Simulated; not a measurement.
# How long does PBE0 take for InSnH4F?

InSnH4F (SMILES [F][InH][SnH3]) has 7 atoms, and is taken here as neutral and with spin multiplicity 3, which need not be its ground state. A run at the PBE0/def2-TZVPD level (188 basis functions) took 9.3 s, on 2 threads of an Intel Xeon 6975P-C (Granite Rapids). Every run below took under ten seconds.

Neighbour distances: In–Sn 2.77 Å, In–F 1.97 Å, Sn–H 1.71 Å, In–H 1.73 Å. Single point, computed with an electronic-structure code. Settings: def2-TZVPD (188 functions); unrestricted; core potential. PBE0 took 9.3 s on 2 threads of an Intel Xeon 6975P-C (Granite Rapids). Result: energy −506.50987 hartree.

Another geometry was used too. Neighbour distances: In–Sn 2.77 Å, In–F 1.97 Å, Sn–H 1.69 to 1.70 Å, In–H 1.73 Å. Single point, run with an electronic-structure code. Settings: def2-SVP (86 functions); unrestricted; no search from other starts; core potential. r²SCAN-D4 took 1.6 s on 2 threads of an Intel Xeon 6975P-C (Granite Rapids). Result: energy −506.56123 hartree.

The PBE0/def2-TZVPD run was launched with `dft run input.yaml --threads 2 --pin off --max-ram 4350MiB --events-out events.jsonl --progress --plain --runs-dir runs`.

Each time is the wall time of a single run on a host shared with other jobs, which makes it rough. The program was a development build of December 2026, and later builds may differ in speed. Unless noted, its times include a search for a lower state from other starts. The results hold for the settings shown, and need not be converged.
